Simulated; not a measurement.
# What LDA and CCSD(T) cost for C4H4F8O2Si

C4H4F8O2Si (SMILES FC(F)(F)CO[Si](F)(F)OCC(F)(F)F) has 19 atoms, and is taken here as neutral and with spin multiplicity 1. A run at the CCSD(T)/def2-TZVPP level (532 basis functions) needed 88 s, on one NVIDIA H100 GPU and 10 threads of an AMD EPYC 7R13 (Zen 3). Every run below took under five minutes.

Neighbour distances include: Si–F 1.57 to 1.58 Å, Si–O 1.61 to 1.62 Å, C–F 1.33 to 1.34 Å, C–O 1.40 Å. Single points, run with an electronic-structure code. Hardware for each run: one NVIDIA H100 GPU and 10 threads of an AMD EPYC 7R13 (Zen 3).

| Method | Basis | Energy (hartree) | Correlation energy (hartree) | HOMO–LUMO gap (eV) | Dipole (D) | Wall time | Notes |
| --- | --- | --- | --- | --- | --- | --- | --- |
| LDA | def2-TZVPP (532 functions) | −1385.63382 | – | 7.33 | – | 2.2 s |  |
| BLYP-D4 | def2-TZVPP (532 functions) | −1394.16431 | – | 7.46 | – | 2.3 s |  |
| B97M-V | def2-TZVPP (532 functions) | −1393.87926 | – | 8.28 | – | 3.4 s |  |
| r²SCAN-D4 | def2-TZVPP (532 functions) | −1393.78548 | – | 8.34 | 2.22 | 2.9 s | also forces |
| HF | def2-SVPD (366 functions) | −1387.32546 | – | – | 2.62 | 2.3 s | no search from other starts; also forces |
| CAM-B3LYP-D4 | def2-TZVPP (532 functions) | −1394.01604 | – | 12.64 | – | 2.5 s |  |
| HSE06-D4 | def2-TZVPP (532 functions) | −1393.02461 | – | 9.42 | – | 2.6 s |  |
| PBE0-D4 | def2-TZVPP (532 functions) | −1393.07800 | – | 10.21 | – | 2.4 s |  |
| PBE-QIDH | def2-TZVPP (532 functions) | −1392.84963 | – | – | – | 3.5 s | 19 frozen orbitals |
| MP2 | def2-QZVPP (988 functions) | −1392.27992 | −3.47276 | – | – | 5.5 s | 19 frozen orbitals |
| RPA@PBE | def2-TZVPP (532 functions) | −1393.36137 | −4.80605 | – | – | 3.9 s | 19 frozen orbitals |
| CCSD(T) | def2-TZVPP (532 functions) | −1392.06943 | −3.32129 | – | – | 88 s | 19 frozen orbitals |

No ratio to LDA/def2-TZVPP is drawn for the higher levels, because of different settings or a GPU on a shared host.

The CCSD(T)/def2-TZVPP run was launched with `dft run in.yaml --threads 10 --pin off --events-out ev --progress --plain --max-ram 110592MiB --backend cuda --devices 0, --max-vram 75GiB`.

Each time is the wall time of a single run on a shared host, where other jobs can slow it. The program was a development build of December 2026, and later builds may differ in speed. Unless noted, its times include a search for a lower state from other starts. Results belong to these settings; their convergence is not shown here.
